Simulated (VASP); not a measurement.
# ZrH2: results and run times by method

The system is a crystal of composition ZrH2. A relaxation of cell and atoms at the r²SCAN level (3 atoms, 16×16×16 k mesh) took 6.1 min in VASP, with 1 MPI rank on an Intel Xeon.

Starting cell: 3 atoms, space group Fm-3m, edges of 3.407 Å, angles of 60°, 9.32 Å³ per atom. Relaxations of cell and atoms, run with VASP 6.6.1. Settings: a 16×16×16 k mesh; no spin polarisation.
- PBE (plane waves to 600 eV with PAW (H, Zr_sv)): 82 s with 1 MPI rank on an AMD EPYC 7R43 (Zen 3); relaxed volume 9.27 Å³/atom, no gap
- r²SCAN (plane waves to 550 eV with PAW (H, Zr_sv)): 6.1 min with 1 MPI rank on an Intel Xeon; relaxed volume 9.21 Å³/atom, no gap

No ratio is drawn from the two times, since the runs differ in hardware and settings. The time of r²SCAN includes a first relaxation with PBE, which took 52 s.

Each step of the r²SCAN run was launched with `mpirun -np 1 vasp_std > vasp.out`.

Each time is the wall time of a single run on a shared host, where other jobs can slow it. Results belong to these settings; their convergence is not shown here.
